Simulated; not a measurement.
# The cost of calculations on Li9

Li9 has 9 atoms, and is taken here with a charge of −1 and with spin multiplicity 1. A run at the CCSD(T)/def2-TZVPPD level (198 basis functions) took 1.7 min, on 2 threads of an Arm Neoverse V2, building on an earlier run. Every run below took under five minutes.

Neighbour distances: Li–Li 2.83 to 3.18 Å. Single points, computed with an electronic-structure code. Settings: no search from other starts; started from an earlier run. Hardware for each run: 2 threads of an Arm Neoverse V2.
- PBE (def2-TZVPD, 153 functions; also forces): 3.2 s; energy −67.50760 hartree, HOMO–LUMO gap 0.68 eV
- r²SCAN (def2-TZVPD, 153 functions): 5.5 s; energy −67.65079 hartree, HOMO–LUMO gap 0.78 eV
- PBE0 (def2-TZVPD, 153 functions): 3.8 s; energy −67.53884 hartree, HOMO–LUMO gap 1.47 eV
- r²SCAN0 (def2-TZVPD, 153 functions): 6.0 s; energy −67.64318 hartree, HOMO–LUMO gap 1.51 eV
- ωB97M-V (def2-TZVPD, 153 functions): 15 s; energy −67.58539 hartree, HOMO–LUMO gap 3.43 eV
- CCSD(T) (def2-TZVPPD, 198 functions; no frozen orbitals): 1.7 min; energy −67.55961 hartree, correlation energy −0.54254 hartree

No ratio to PBE/def2-TZVPD is drawn for the higher levels, since the runs differ in settings.

The CCSD(T)/def2-TZVPPD run was launched with `dft run in.yaml --threads 2 --pin off --events-out ev --progress --plain --max-ram 4352MiB`.

Times are wall-clock times, each measured once on a host shared with other jobs, which makes it rough. The times of the program are those of a development build of December 2026. The results hold for the settings shown, and need not be converged.
